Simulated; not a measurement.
# What PBE and CCSD(T) cost for C2F5

C2F5 has 7 atoms, and is taken here with a charge of −1 and with spin multiplicity 1. A run at the CCSD(T)/def2-SVP level (98 basis functions) took 11 s, on 1 thread of an AMD EPYC 9R45 (Zen 5).

Neighbour distances: C–F 1.36 to 1.43 Å, C–C 1.51 Å. Single points, computed with an electronic-structure code. Settings: def2-SVP (98 functions). Each run used 1 thread of an AMD EPYC 9R45 (Zen 5).

| Method | Energy (hartree) | Correlation energy (hartree) | Wall time | Notes |
| --- | --- | --- | --- | --- |
| PBE | −574.40248 | – | 0.97 s |  |
| SVWN5 | −571.14393 | – | 0.54 s |  |
| r²SCAN | −574.70973 | – | 1.9 s |  |
| HF | −572.42710 | – | 0.58 s |  |
| B3LYP | −574.95274 | – | 1.4 s |  |
| PBE0-D4 | −574.40729 | – | 1.3 s |  |
| ωB97M-V | −574.81907 | – | 5.4 s |  |
| B2PLYP | −574.51050 | – | 2.1 s | 7 frozen orbitals |
| MP2 | −573.59642 | −1.16931 | 0.74 s | 7 frozen orbitals |
| RPA@PBE | −574.06840 | −1.70859 | 1.8 s | 7 frozen orbitals |
| CCSD(T) | −573.64201 | −1.21491 | 11 s | 7 frozen orbitals |

With matching settings and hardware, ωB97M-V took about 2.9 times as long as r²SCAN, B2PLYP about 1.1 times and RPA@PBE about as long. No ratio to r²SCAN is drawn for MP2 or CCSD(T), because of different settings or a very short run. MP2 gives 96 % of the correlation energy of CCSD(T).

The CCSD(T) run was launched with `dft run in.yaml --threads 1 --pin off --max-ram 3480MiB --events-out events.jsonl --progress --plain --runs-dir runs`.

Each time is the wall time of a single run on a host shared with other jobs, which makes it rough. The times of the program are those of a development build of December 2026. Unless noted, its times include a search for a lower state from other starts. The results hold for the settings shown, and need not be converged.
